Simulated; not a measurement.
# The cost of calculations on B2Si62

The system is a supercell of composition B2Si62 with a charge of −2 per cell. A relaxation of the atoms at the r²SCAN level (64 atoms, 2×2×2 shifted k mesh) finished in 4.5 min, on 8 threads of an Intel Xeon Platinum 8259CL (Cascade Lake). Every run below took under five minutes.

Starting cell: 64 atoms, edges of 10.862 Å, angles of 90°, 20.02 Å³ per atom. Relaxations of the atoms, computed with an electronic-structure code. Settings: a 2×2×2 shifted k mesh; no spin polarisation. Hardware for each run: 8 threads of an Intel Xeon Platinum 8259CL (Cascade Lake).

| Method | Basis | Gap (eV) | Wall time |
| --- | --- | --- | --- |
| PBE | PAW, 420 eV | 1.08 | 2.2 min |
| r²SCAN | PAW, 500 eV | 1.29 | 4.5 min |

No ratio is drawn from the two times, since the runs differ in settings.

The r²SCAN run was launched with `dft run input.yaml --threads 8 --pin off --max-ram 24576MiB --backend cpu --events-out ev --progress --plain --runs-dir out`.

Times are wall-clock times, each measured once on a shared host, where other jobs can slow it. The program was a development build of December 2026, and later builds may differ in speed. Gaps lie between the cell's highest filled and lowest empty level on the k mesh. Results belong to these settings; their convergence is not shown here.
